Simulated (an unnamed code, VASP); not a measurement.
# The cost of calculations on CsEuCl3

The system is a crystal of composition CsEuCl3.

Starting cell: 5 atoms, space group P4mm, edges of 5.607, 5.607 and 5.638 Å, angles of 90°, 35.44 Å³ per atom. Relaxations of cell and atoms, computed with the unnamed code. Further output: populations. Settings: a 4×4×4 k mesh; spin-polarised.
- PBE+U (plane waves to 420 eV with PAW; U = 6 eV on Eu): 7.9 s on 8 threads of an AMD EPYC 9R45 (Zen 5); relaxed volume 37.19 Å³/atom, gap 3.27 eV, net moment 7.00 μB
- PBEsol (plane waves to 420 eV with PAW): 22 s on 8 threads of an Arm Neoverse V1; relaxed volume 34.15 Å³/atom, gap 0.53 eV, net moment 7.00 μB
- r²SCAN (plane waves to 500 eV with PAW): 29 s on 8 threads of an Intel Xeon 6975P-C (Granite Rapids); relaxed volume 35.72 Å³/atom, gap 1.11 eV, net moment 7.00 μB

No ratio to PBE+U is drawn for r²SCAN, since the runs differ in hardware and settings.

Another cell: 5 atoms, space group P4mm, edges of 5.564, 5.564 and 5.595 Å, angles of 90°, 34.64 Å³ per atom. Single point with forces, stress and populations, computed with VASP 6.6.1. Settings: plane waves to 520 eV with PAW (Cl, Cs_sv, Eu); a 3×3×3 k mesh; spin-polarised; HSE06 (PRECFOCK = Fast) with 4 MPI ranks on an AMD EPYC 7R43 (Zen 3). Result: gap 2.64 eV, pressure 1.9 GPa, largest force 1.435 eV/Å, net moment 7.00 μB.

The forces show that the atoms are well away from equilibrium.

Each step of the HSE06 run was launched with `mpirun -np 4 vasp_std > vasp.out`.

Times are wall-clock times, each measured once on a host shared with other jobs, which makes it rough. The times of the unnamed code are those of a development build of December 2026. With spin, its times can include a search for a lower state. Gaps are read on the k mesh, which can miss the band edges. Some runs may not have reached the lowest state. Results belong to these settings; their convergence is not shown here.
